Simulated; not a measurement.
# HSeSO: results and run times by method

HSeSO has 4 atoms, and is taken here with a charge of +1 and with spin multiplicity 1. A run at the CCSD(T)/def2-TZVPP level (135 basis functions) needed 22 s, on 2 threads of an Arm Neoverse V1.

Neighbour distances: Se–S 2.16 Å, Se–O 1.88 Å, S–O 1.62 Å, S–H 1.37 Å. Single points, computed with an electronic-structure code. Settings: def2-TZVPP (135 functions). Each run used 2 threads of an Arm Neoverse V1.

| Method | Energy (hartree) | Correlation energy (hartree) | HOMO–LUMO gap (eV) | Wall time | Notes |
| --- | --- | --- | --- | --- | --- |
| PBE-D4 | −2874.63863 | – | – | 1.3 s |  |
| r²SCAN-D4 | −2875.15382 | – | – | 3.2 s |  |
| B3LYP-D4 | −2875.28103 | – | – | 2.1 s |  |
| PBE0-D4 | −2874.72828 | – | 3.75 | 1.9 s |  |
| ωB97M-V | −2875.05251 | – | – | 7.0 s |  |
| CCSD(T) | −2873.19333 | −0.71886 | – | 22 s | 15 frozen orbitals |

At the same numerical settings on the same kind of machine, r²SCAN-D4 took about 2.5 times as long as PBE-D4, ωB97M-V about 5.4 times and CCSD(T) about 17 times.

The CCSD(T) run was launched with `dft run in.yaml --threads 2 --pin off --events-out ev --progress --plain --max-ram 4352MiB`.

Times are wall-clock times, each measured once on a host shared with other jobs, which makes it rough. The program was a development build of December 2026, and later builds may differ in speed. Unless noted, its times include a search for a lower state from other starts. Results belong to these settings; their convergence is not shown here.
